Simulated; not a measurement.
C2H5N at 3 levels of theory: results, times and hardware

C2H5N (SMILES C[C]=[NH2+]) has 8 atoms, and is taken here with a charge of +1 and with spin multiplicity 2. A run at the CCSD(T)/def2-SVP level (67 basis functions) took 14 s, on 1 thread of an Intel Xeon at 2.5 GHz (Skylake/Cascade Lake). Every run below took under a minute.

Neighbour distances: C–N 1.28 Å, C–C 1.45 Å, N–H 1.04 Å, C–H 1.11 to 1.12 Å. Single points, computed with an electronic-structure code. Settings: unrestricted. Each one ran with 1 thread of an Intel Xeon at 2.5 GHz (Skylake/Cascade Lake).

Method   Basis                       Energy (hartree)  Correlation energy (hartree)  Wall time  Notes
MP2      def2-TZVPP (163 functions)  −133.33698        −0.49132                      9.3 s      3 frozen orbitals
CCSD(T)  def2-SVP (67 functions)     −133.14959        −0.45483                      14 s       3 frozen orbitals

No cost ratio is given, since the runs differ in settings.

Another geometry was used too. Neighbour distances: C–N 1.25 Å, C–C 1.41 Å, N–H 1.02 to 1.03 Å, C–H 1.10 Å. Single point, run with an electronic-structure code. Settings: def2-SVP (67 functions); unrestricted; no search from other starts. r²SCAN-D4 took 5.1 s on 1 thread of an Intel Xeon at 2.5 GHz (Skylake/Cascade Lake). Result: energy −133.44895 hartree.

The CCSD(T)/def2-SVP run was launched with:
    dft run input.yaml --threads 1 --pin off --max-ram 2610MiB --events-out events.jsonl --progress --plain --runs-dir runs

Times are wall-clock times, each measured once on a host shared with other jobs, which makes it rough. The program was a development build of December 2026, and later builds may differ in speed. Unless noted, its times include a search for a lower state from other starts. Results belong to these settings; their convergence is not shown here.
